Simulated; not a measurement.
# Timings for CH3AlMgO: HF and r²SCAN

CH3AlMgO (SMILES [CH2]1[O+]2[MgH-][Al]12) has 7 atoms, and is taken here as neutral and with spin multiplicity 1. A run at the r²SCAN-D4/def2-SVP level (79 basis functions) finished in 2.6 s, on 1 thread of an Arm Neoverse V1. Every run below took under ten seconds.

Neighbour distances include: Mg–Al 2.66 Å, Al–O 1.77 Å, Mg–O 1.80 Å, Al–C 1.99 Å. Single points, run with an electronic-structure code. Hardware for each run: 1 thread of an Arm Neoverse V1.
- r²SCAN-D4 (def2-SVP, 79 functions; no search from other starts): 2.6 s; energy −557.26300 hartree
- HF (STO-3G, 31 functions): 0.16 s; energy −549.05746 hartree

No cost ratio is given, since the runs differ in settings.

The r²SCAN-D4/def2-SVP run was launched with `dft run input.yaml --threads 1 --pin off --max-ram 2610MiB --events-out events.jsonl --progress --plain --runs-dir runs`.

Times are wall-clock times, each measured once on a shared host, where other jobs can slow it. The times of the program are those of a development build of December 2026. Unless noted, its times include a search for a lower state from other starts. The results hold for the settings shown, and need not be converged.
